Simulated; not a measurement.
# B2H2O2: results and run times by method

B2H2O2 (SMILES O=BBO) has 6 atoms, and is taken here as neutral and with spin multiplicity 1. A run at the CCSD(T)/def2-TZVPP level (152 basis functions) finished in 19 s, on 2 threads of an Arm Neoverse V2. Every run below took under a minute.

Neighbour distances: B–O 1.20 to 1.34 Å, B–B 1.69 Å, O–H 0.96 Å, B–H 1.19 Å. Single points, computed with an electronic-structure code. Settings: def2-TZVPP (152 functions). Each run used 2 threads of an Arm Neoverse V2.
- PBE-D4: 1.2 s; energy −201.28019 hartree
- r²SCAN-D4: 2.2 s; energy −201.40808 hartree
- B3LYP-D4: 1.5 s; energy −201.53521 hartree
- PBE0-D4: 1.4 s; energy −201.28414 hartree, HOMO–LUMO gap 7.41 eV
- ωB97M-V: 4.8 s; energy −201.45573 hartree
- CCSD(T) (4 frozen orbitals): 19 s; energy −201.12730 hartree, correlation energy −0.69508 hartree

With matching settings and hardware, r²SCAN-D4 took about 1.9 times as long as PBE-D4, ωB97M-V about 4.1 times and CCSD(T) about 16 times.

The CCSD(T) run was launched with `dft run in.yaml --threads 2 --pin off --events-out ev --progress --plain --max-ram 4352MiB`.

Each time is the wall time of a single run on a host shared with other jobs, which makes it rough. The program was a development build of December 2026, and later builds may differ in speed. Unless noted, its times include a search for a lower state from other starts. The results hold for the settings shown, and need not be converged.
